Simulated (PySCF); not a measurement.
# The cost of calculations on C5H12BO2

C5H12BO2 (SMILES C=C([BH2-]OCC)OC) has 20 atoms, and is taken here with a charge of −1 and with spin multiplicity 1. A run at the ωB97X-D3(BJ)/ma-def2-SVP level (204 basis functions) took 37 s in PySCF, on 1 thread of an Arm Neoverse N1.

Neighbour distances include: C–O 1.36 to 1.38 Å, B–O 1.48 Å, C–C 1.35 to 1.52 Å, B–C 1.61 Å. Single points, run with PySCF 2.14.0 (with in-house routines). Settings: ma-def2-SVP (204 functions); density fitting. Each run used 1 thread of an Arm Neoverse N1.

| Method | Energy (hartree) | HOMO–LUMO gap (eV) | Wall time | Notes |
| --- | --- | --- | --- | --- |
| r²SCAN-D3(BJ) | −372.59827 | 3.99 | 66 s |  |
| ωB97X-D3(BJ) | −372.98057 | 8.35 | 37 s | also fields on a grid |

No ratio is drawn from the two times, since the runs differ in settings.

Each time is the wall time of a single run on a shared host, where other jobs can slow it. Results belong to these settings; their convergence is not shown here.
